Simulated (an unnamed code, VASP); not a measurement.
# Timings for PbSO3: PBE and r²SCAN

The system is a crystal of composition PbSO3. A relaxation of cell and atoms at the r²SCAN+rVV10 level (5 atoms, 6×6×6 k mesh) needed 7.9 min in VASP, with 1 MPI rank on an AMD EPYC (Zen 5).

Starting cell: 5 atoms, space group Pm-3m, edges of 3.875 Å, angles of 90°, 11.64 Å³ per atom. Relaxation of cell and atoms, run with VASP 6.6.1. Settings: plane waves to 660 eV with PAW (O, Pb_d, S); a 6×6×6 k mesh; no spin polarisation. r²SCAN+rVV10 took 7.9 min with 1 MPI rank on an AMD EPYC (Zen 5). Result: relaxed volume 11.70 Å³/atom, no gap.

The time of r²SCAN+rVV10 includes a first relaxation with PBE, which took 1.9 min.

Starting cell: 5 atoms, space group Pm-3m, edges of 4.352 Å, angles of 90°, 16.49 Å³ per atom. Relaxation of cell and atoms, run with the unnamed code. Settings: plane waves to 420 eV with PAW; a 4×4×4 k mesh; no spin polarisation; PBE. Result: relaxed volume 15.26 Å³/atom, no gap.

Each step of the r²SCAN+rVV10 run was launched with `mpirun -np 1 vasp_std > vasp.out`.

Each time is the wall time of a single run on a shared host, where other jobs can slow it. The results hold for the settings shown, and need not be converged.
